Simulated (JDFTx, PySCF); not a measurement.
# The cost of calculations on CH4AlFO

The system is CH4AlFO in a periodic box. A run at the G₀W₀@PBE0 level (8 atoms, 1×1×1 k mesh) took 26 s in PySCF, on 2 threads of an Arm Neoverse V1, building on an earlier run.

Cell: 8 atoms, edges of 12.000, 14.000 and 12.000 Å, angles of 90°. Single points, run with PySCF 2.14.0. Settings: Gaussian basis 6-31g* (all-electron); a 1×1×1 k mesh; no spin polarisation; integrals read from an earlier run. Hardware for each run: 2 threads of an Arm Neoverse V1.
- RPA@PBE (8 frozen bands; time includes a second solve with a finite-size correction): 29 s; correlation energy −2.784 eV/atom
- G₀W₀@PBE0 (8 frozen bands): 26 s; gap 11.91 eV

No cost ratio is given, because of a start from an earlier run. The 11.91 eV of G₀W₀@PBE0 is a quasiparticle gap; its starting point has 8.07 eV.

The cell is the same as above. Single point with forces, run with JDFTx 1.7.0 (patched build). Settings: plane waves to 1143 eV with PseudoDojo-SR-PBE-0.5-standard with smoothed tails; a 1×1×1 k mesh; no spin polarisation. PBE result: gap 5.67 eV, largest force 0.396 eV/Å.

The G₀W₀@PBE0 run was launched with `OMP_NUM_THREADS=2 python -u run.py > log`.

Times are wall-clock times, each measured once on a shared host, where other jobs can slow it. Gaps lie between the cell's highest filled and lowest empty level on the k mesh. Results belong to these settings; their convergence is not shown here.
